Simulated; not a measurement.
How long does CCSD(T) take for C2H6Cl2MoN2?

C2H6Cl2MoN2 has 13 atoms, and is taken here as neutral and with spin multiplicity 1. A run at the CCSD(T)/def2-SVP level (153 basis functions) took 67 s, on 4 threads of an Arm Neoverse V1, building on an earlier run. Every run below took under five minutes.

Neighbour distances: Mo–Cl 2.30 Å, Mo–N 1.73 Å, C–N 1.42 Å, C–H 1.10 Å. Single points, computed with an electronic-structure code. Settings: no search from other starts; core potential; started from an earlier run. Each one ran with 4 threads of an Arm Neoverse V1.

Method        Basis                      Energy (hartree)  Correlation energy (hartree)  HOMO–LUMO gap (eV)  Dipole (D)  Wall time  Notes
PBE-D4        def2-TZVP (274 functions)  −1177.65185       –                             3.21                4.50        4.7 s      also forces
r²SCAN-D4     def2-TZVP (274 functions)  −1178.08355       –                             3.51                –           8.5 s
BHLYP-D4      def2-TZVP (274 functions)  −1177.94132       –                             7.19                –           7.5 s
CAM-B3LYP-D4  def2-TZVP (274 functions)  −1178.07837       –                             7.47                –           8.0 s
PBE0-D4       def2-TZVP (274 functions)  −1177.66432       –                             5.17                –           7.0 s
MP2           def2-TZVP (274 functions)  −1176.51034       −1.68918                      –                   –           11 s       14 frozen orbitals
RPA@PBE       def2-TZVP (274 functions)  −1177.19404       −2.47055                      –                   –           12 s       14 frozen orbitals
CCSD(T)       def2-SVP (153 functions)   −1175.67396       −1.40334                      –                   –           67 s       14 frozen orbitals

No ratio to PBE-D4/def2-TZVP is drawn for the higher levels, since the runs differ in settings.

The CCSD(T)/def2-SVP run was launched with:
    dft run in.yaml --threads 4 --pin off --events-out ev --progress --plain --max-ram 4787MiB

Each time is the wall time of a single run on a shared host, where other jobs can slow it. The program was a development build of December 2026, and later builds may differ in speed. The results hold for the settings shown, and need not be converged.
